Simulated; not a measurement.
# The cost of calculations on CH2AlGaSi

CH2AlGaSi (SMILES [AlH2][C]#[Si][Ga]) has 6 atoms, and is taken here as neutral and with spin multiplicity 1. A run at the r²SCAN-D4/def2-SVP level (92 basis functions) finished in 1.7 s, on 2 threads of an Arm Neoverse V1. Every run below took under ten seconds.

Neighbour distances: Ga–Si 2.57 Å, Si–C 1.72 Å, Al–C 1.91 Å, Al–H 1.57 Å. Single points, computed with an electronic-structure code. Each one ran with 2 threads of an Arm Neoverse V1.
- r²SCAN-D4 (def2-SVP, 92 functions; no search from other starts): 1.7 s; energy −2495.43404 hartree
- HF (STO-3G, 43 functions): 1.9 s; energy −2463.77889 hartree

No cost ratio is given, since the runs differ in settings.

The r²SCAN-D4/def2-SVP run was launched with `dft run input.yaml --threads 2 --pin off --max-ram 4350MiB --events-out events.jsonl --progress --plain --runs-dir runs`.

Each time is the wall time of a single run on a host shared with other jobs, which makes it rough. The program was a development build of December 2026, and later builds may differ in speed. Unless noted, its times include a search for a lower state from other starts. Results belong to these settings; their convergence is not shown here.
